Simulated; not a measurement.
# What r²SCAN and MP2 cost for CH10NSi2

CH10NSi2 (SMILES C[SiH]([NH3+])[SiH3]) has 14 atoms, and is taken here with a charge of +1 and with spin multiplicity 1. A run at the MP2/def2-TZVPP level (286 basis functions) needed 5.7 s, on 2 threads of an Intel Xeon Platinum 8488C (Sapphire Rapids).

Neighbour distances include: Si–Si 2.35 Å, Si–N 1.94 Å, Si–C 1.86 Å, Si–H 1.49 Å. Single points, computed with an electronic-structure code. Each run used 2 threads of an Intel Xeon Platinum 8488C (Sapphire Rapids).
- MP2 (def2-TZVPP, 286 functions; 12 frozen orbitals): 5.7 s; energy −676.52501 hartree, correlation energy −0.64553 hartree
- CCSD(T) (def2-SVP, 114 functions; 12 frozen orbitals): 5.4 s; energy −676.16848 hartree, correlation energy −0.60715 hartree

No cost ratio is given, since the runs differ in settings.

Another geometry was used too. Neighbour distances include: Si–Si 2.35 Å, Si–N 2.01 Å, Si–C 1.89 Å, Si–H 1.46 to 1.47 Å. Single point, computed with an electronic-structure code. Settings: def2-SVP (114 functions); no search from other starts. r²SCAN-D4 took 1.3 s on 2 threads of an Intel Xeon Platinum 8488C (Sapphire Rapids). Result: energy −677.27266 hartree.

The MP2/def2-TZVPP run was launched with `dft run input.yaml --threads 2 --pin off --max-ram 4350MiB --events-out events.jsonl --progress --plain --runs-dir runs`.

Times are wall-clock times, each measured once on a host shared with other jobs, which makes it rough. The times of the program are those of a development build of December 2026. Unless noted, its times include a search for a lower state from other starts. The results hold for the settings shown, and need not be converged.
